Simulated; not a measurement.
# The cost of calculations on LiGe4N3

The system is a crystal of composition LiGe4N3. A run at the r²SCAN level (8 atoms, 6×10×4 k mesh) needed 70 s, on 1 thread of an Intel Xeon at 2.7 GHz. Every run below took under five minutes.

Cell: 8 atoms, space group Pm, edges of 5.093, 3.089 and 7.666 Å, angles of 90°, 103.2° and 90°, 14.68 Å³ per atom. Single points with forces and stress, run with an electronic-structure code. Settings: a 6×10×4 k mesh; no spin polarisation. Each run used 1 thread of an Intel Xeon at 2.7 GHz.
- PBE (plane waves to 420 eV with PAW; also bands on a path, DOS, Bader charges, populations and fields on a grid): 4.5 min; no gap, pressure 0.0 GPa, largest force 0.008 eV/Å
- r²SCAN (plane waves to 500 eV with PAW): 70 s; no gap, pressure −3.7 GPa, largest force 0.480 eV/Å

No ratio is drawn from the two times, since the runs differ in settings.

The r²SCAN run was launched with `dft run input.yaml --threads 1 --pin off --max-ram 2560MiB --backend cpu --events-out ev --progress --plain --runs-dir out`.

Times are wall-clock times, each measured once on a host shared with other jobs, which makes it rough. The program was a development build of December 2026, and later builds may differ in speed. Results belong to these settings; their convergence is not shown here.
